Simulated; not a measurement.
# The cost of calculations on P5

P5 has 5 atoms, and is taken here with a charge of +1 and with spin multiplicity 3, which need not be its ground state. A geometry optimisation at the B3LYP-D4/def2-SVP level (90 basis functions) finished in 21 s, on 4 threads of an Arm Neoverse V2. Every run below took under a minute.

Neighbour distances at the start: P–P 2.22 to 2.35 Å. Geometry optimisation, computed with an electronic-structure code. Settings: def2-SVP (90 functions); unrestricted; no search from other starts. B3LYP-D4 took 21 s on 4 threads of an Arm Neoverse V2. Result: energy −1706.01931 hartree.

The geometry is the same as at the start above. Single point with forces, run with an electronic-structure code. Settings: cc-pVTZ-DK (170 functions); unrestricted; no search from other starts. BHLYP-D4 took 8.5 s on 4 threads of an Arm Neoverse V2. Result: energy −1710.59937 hartree.

The B3LYP-D4/def2-SVP run was launched with `dft run in.yaml --threads 4 --pin off --events-out ev --progress --plain --max-ram 8704MiB`.

Each time is the wall time of a single run on a host shared with other jobs, which makes it rough. The times of the program are those of a development build of December 2026. Results belong to these settings; their convergence is not shown here.
